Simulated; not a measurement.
# The cost of calculations on Al2S3

Al2S3 has 5 atoms, and is taken here as neutral and with spin multiplicity 1. A run at the CCSD(T)/def2-TZVPP level (210 basis functions) took 37 s, on 4 threads of an Arm Neoverse V1, building on an earlier run. Every run below took under a minute.

Neighbour distances: S–S 2.23 Å, Al–S 2.03 to 2.54 Å. Single points, computed with an electronic-structure code. Settings: no search from other starts; started from an earlier run. Each run used 4 threads of an Arm Neoverse V1.

| Method | Basis | Energy (hartree) | Correlation energy (hartree) | HOMO–LUMO gap (eV) | Dipole (D) | Wall time | Notes |
| --- | --- | --- | --- | --- | --- | --- | --- |
| PBE-D4 | def2-TZVP (185 functions) | −1678.83738 | – | 1.54 | 5.16 | 2.0 s | also forces |
| r²SCAN-D4 | def2-TZVP (185 functions) | −1679.46472 | – | 1.79 | – | 4.4 s |  |
| HF | def2-TZVP (185 functions) | −1676.57384 | – | 8.72 | – | 1.9 s |  |
| LC-ωPBE | def2-TZVP (185 functions) | −1679.04744 | – | 8.01 | – | 2.5 s |  |
| PBE0-D4 | def2-TZVP (185 functions) | −1678.96333 | – | 3.48 | – | 3.3 s |  |
| CCSD(T) | def2-TZVPP (210 functions) | −1677.30359 | −0.72916 | – | – | 37 s | 25 frozen orbitals |

No ratio to PBE-D4/def2-TZVP is drawn for the higher levels, since the runs differ in settings.

The CCSD(T)/def2-TZVPP run was launched with `dft run in.yaml --threads 4 --pin off --events-out ev --progress --plain --max-ram 4787MiB`.

Each time is the wall time of a single run on a shared host, where other jobs can slow it. The times of the program are those of a development build of December 2026. Results belong to these settings; their convergence is not shown here.
